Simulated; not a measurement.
# AlBSiH4S at 2 levels of theory: results, times and hardware

AlBSiH4S (SMILES [BH2][Al]1[SiH2][S]1) has 8 atoms, and is taken here as neutral and with spin multiplicity 3, which need not be its ground state. A run at the B2GP-PLYP/STO-3G level (36 basis functions) took 6.5 s, on 2 threads of an Arm Neoverse V2. Every run below took under a minute.

Neighbour distances include: Si–S 2.14 Å, Al–S 2.07 Å, Al–Si 2.40 Å, Al–B 1.99 Å. The geometry need not be a minimum. Single point, run with an electronic-structure code. Settings: def2-TZVPP (213 functions); unrestricted. PBE-D3(BJ) took 27 s on 2 threads of an Arm Neoverse V2. Result: energy −956.79700 hartree.

Another geometry was used too. Neighbour distances include: Si–S 2.60 Å, Al–S 2.36 Å, Al–Si 2.70 Å, Al–B 2.26 Å. The geometry need not be a minimum. Single point, run with an electronic-structure code. Settings: STO-3G (36 functions); unrestricted. B2GP-PLYP (16 frozen orbitals) took 6.5 s on 2 threads of an Arm Neoverse V2. Result: energy −945.43344 hartree.

The B2GP-PLYP/STO-3G run was launched with `dft run in.yaml --threads 2 --pin off --events-out ev --progress --plain --max-ram 4352MiB`.

Each time is the wall time of a single run on a shared host, where other jobs can slow it. The program was a development build of December 2026, and later builds may differ in speed. Unless noted, its times include a search for a lower state from other starts. The results hold for the settings shown, and need not be converged.
